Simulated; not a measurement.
# Si2H3ClF: results and run times by method

Si2H3ClF has 7 atoms, and is taken here with a charge of +1 and with spin multiplicity 1. A run at the CCSD(T)/def2-TZVPP level (199 basis functions) finished in 73 s, on 2 threads of an Arm Neoverse V1. Every run below took under five minutes.

Neighbour distances: Si–Cl 1.95 Å, Si–F 1.63 Å, Si–H 1.48 Å. No bond of normal length joins SiH3F and SiCl, which come within 2.82 Å. Single points, computed with an electronic-structure code. Settings: def2-TZVPP (199 functions). Each run used 2 threads of an Arm Neoverse V1.
- PBE-D4: 2.9 s; energy −1140.08018 hartree
- r²SCAN-D4: 5.5 s; energy −1140.53145 hartree
- B3LYP-D4: 3.2 s; energy −1140.73392 hartree
- PBE0-D4: 3.5 s; energy −1140.16922 hartree, HOMO–LUMO gap 3.18 eV
- ωB97M-V: 11 s; energy −1140.58062 hartree
- CCSD(T) (16 frozen orbitals): 73 s; energy −1139.13764 hartree, correlation energy −0.71483 hartree

At the same numerical settings on the same kind of machine, r²SCAN-D4 took about 1.9 times as long as PBE-D4, ωB97M-V about 3.6 times and CCSD(T) about 25 times.

The CCSD(T) run was launched with `dft run in.yaml --threads 2 --pin off --events-out ev --progress --plain --max-ram 4352MiB`.

Times are wall-clock times, each measured once on a shared host, where other jobs can slow it. The program was a development build of December 2026, and later builds may differ in speed. Unless noted, its times include a search for a lower state from other starts. Results belong to these settings; their convergence is not shown here.
